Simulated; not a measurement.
# How long does HSE06 take for W2Se2S2?

The system is a sheet of composition W2Se2S2. A run at the HSE06+SOC level (6 atoms, 6×6×1 k mesh) took 32 min, on 8 threads of an Intel Xeon Platinum 8488C (Sapphire Rapids).

Cell: 6 atoms, edges of 3.217, 3.218 and 42.950 Å, angles of 90°, 90° and 120°. Single points with analysis of states, run with an electronic-structure code.
- PBE (plane waves to 420 eV with PAW; 12×12×1 mesh; no spin polarisation): 12 s on 8 threads of an Intel Xeon Platinum 8488C (Sapphire Rapids); gap 0.98 eV
- r²SCAN+SOC (plane waves to 500 eV with fully relativistic PAW; 12×12×1 mesh; noncollinear spin): 61 s on 8 threads of an AMD EPYC 9R45 (Zen 5); gap 0.83 eV
- HSE06+SOC (plane waves to 420 eV with fully relativistic PAW; 6×6×1 mesh; noncollinear spin; also fields on a grid): 32 min on 8 threads of an Intel Xeon Platinum 8488C (Sapphire Rapids); gap 1.10 eV

No ratio to PBE is drawn for r²SCAN+SOC or HSE06+SOC, since the runs differ in hardware or settings.

The HSE06+SOC run was launched with `dft run input.yaml --threads 8 --pin off --max-ram 32768MiB --backend cpu --events-out ev --progress --plain --runs-dir out`.

Times are wall-clock times, each measured once on a shared host, where other jobs can slow it. The times of the program are those of a development build of December 2026. With spin, its times can include a search for a lower state. Gaps are read on the k mesh, which can miss the band edges. The results hold for the settings shown, and need not be converged.
